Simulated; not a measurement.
# How long does r²SCAN take for RbGaI4?

The system is a crystal of composition RbGaI4. A relaxation of cell and atoms at the r²SCAN+rVV10 level (6 atoms, 4×4×4 k mesh) finished in 68 s, on 2 threads of an AMD EPYC 7R13 (Zen 3).

Starting cell: 6 atoms, space group P4/mmm, edges of 5.106, 5.106 and 9.297 Å, angles of 90°, 40.40 Å³ per atom. Relaxation of cell and atoms, computed with an electronic-structure code. Settings: plane waves to 500 eV with PAW; a 4×4×4 k mesh; no spin polarisation. r²SCAN+rVV10 took 68 s on 2 threads of an AMD EPYC 7R13 (Zen 3). Result: relaxed volume 41.64 Å³/atom, no gap.

Starting cell: 12 atoms, space group P1, edges of 10.196, 5.174 and 9.309 Å, angles of 89.4°, 90.1° and 90.3°, 40.92 Å³ per atom. Relaxation of cell and atoms, computed with an electronic-structure code. Settings: plane waves to 420 eV with PAW; a 2×4×2 k mesh; no spin polarisation. PBEsol took 3.0 min on one NVIDIA H100 GPU and 2 threads of an AMD EPYC 7R13 (Zen 3). Result: relaxed volume 43.45 Å³/atom, gap 1.30 eV.

The r²SCAN+rVV10 run was launched with `dft run input.yaml --threads 2 --pin off --max-ram 20275MiB --backend cpu --events-out ev --progress --plain --runs-dir out`.

Each time is the wall time of a single run on a shared host, where other jobs can slow it. Other jobs may have used the GPU too. The program was a development build of December 2026, and later builds may differ in speed. Gaps are read on the k mesh, which can miss the band edges. The results hold for the settings shown, and need not be converged.
